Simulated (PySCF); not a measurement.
# Timings for GaSiH4OBr: RPA@PBE and G₀W₀@PBE0

The system is GaSiH4OBr in a periodic box. A run at the G₀W₀@PBE0 level (8 atoms, 1×1×1 k mesh) took 44 s in PySCF, on 2 threads of an Intel Xeon at 2.7 GHz, building on an earlier run. Every run below took under five minutes.

Cell: 8 atoms, edges of 13.000, 15.000 and 12.000 Å, angles of 90°. Single points, computed with PySCF 2.14.0. Settings: Gaussian basis def2-svp (all-electron); a 1×1×1 k mesh; no spin polarisation; integrals read from an earlier run. Each run used 2 threads of an Intel Xeon at 2.7 GHz.
- RPA@PBE (24 frozen bands; time includes a second solve with a finite-size correction): 70 s; correlation energy −3.700 eV/atom
- G₀W₀@PBE0 (24 frozen bands): 44 s; gap 10.80 eV

No ratio is drawn from the two times, because of a start from an earlier run. The 10.80 eV of G₀W₀@PBE0 is a quasiparticle gap; its starting point has 7.19 eV.

The G₀W₀@PBE0 run was launched with `OMP_NUM_THREADS=2 python -u run.py > log`.

Each time is the wall time of a single run on a host shared with other jobs, which makes it rough. Gaps lie between the cell's highest filled and lowest empty level on the k mesh. The results hold for the settings shown, and need not be converged.
